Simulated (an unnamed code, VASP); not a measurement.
# CaF2: results and run times by method

The system is a crystal of composition CaF2. A relaxation of cell and atoms at the r²SCAN+rVV10 level (3 atoms, 8×8×8 k mesh) needed 9.9 s in the unnamed code, on 2 threads of an AMD EPYC 7R13 (Zen 3).

Starting cell: 3 atoms, space group Fm-3m, edges of 3.834 Å, angles of 60°, 13.27 Å³ per atom. Relaxation of cell and atoms, computed with the unnamed code. Settings: plane waves to 500 eV with PAW; an 8×8×8 k mesh; no spin polarisation. r²SCAN+rVV10 took 9.9 s on 2 threads of an AMD EPYC 7R13 (Zen 3). Result: relaxed volume 13.25 Å³/atom, gap 7.97 eV.

Another cell: 3 atoms, edges of 3.868, 3.868 and 3.909 Å, angles of 60.3°, 119.7° and 120°, 13.85 Å³ per atom. Single point with forces, stress and fields on a grid, computed with VASP 6.6.1. Settings: plane waves to 520 eV with PAW (Ca_sv, F); a 9×9×8 k mesh; no spin polarisation; PBE. Result: gap 7.18 eV, pressure 0.8 GPa.

The r²SCAN+rVV10 run was launched with `dft run input.yaml --threads 2 --pin off --max-ram 29491MiB --backend cpu --events-out ev --progress --plain --runs-dir out`.

Each time is the wall time of a single run on a host shared with other jobs, which makes it rough. The unnamed code was a development build of December 2026, and later builds may differ in speed. Gaps are read on the k mesh, which can miss the band edges. The results hold for the settings shown, and need not be converged.
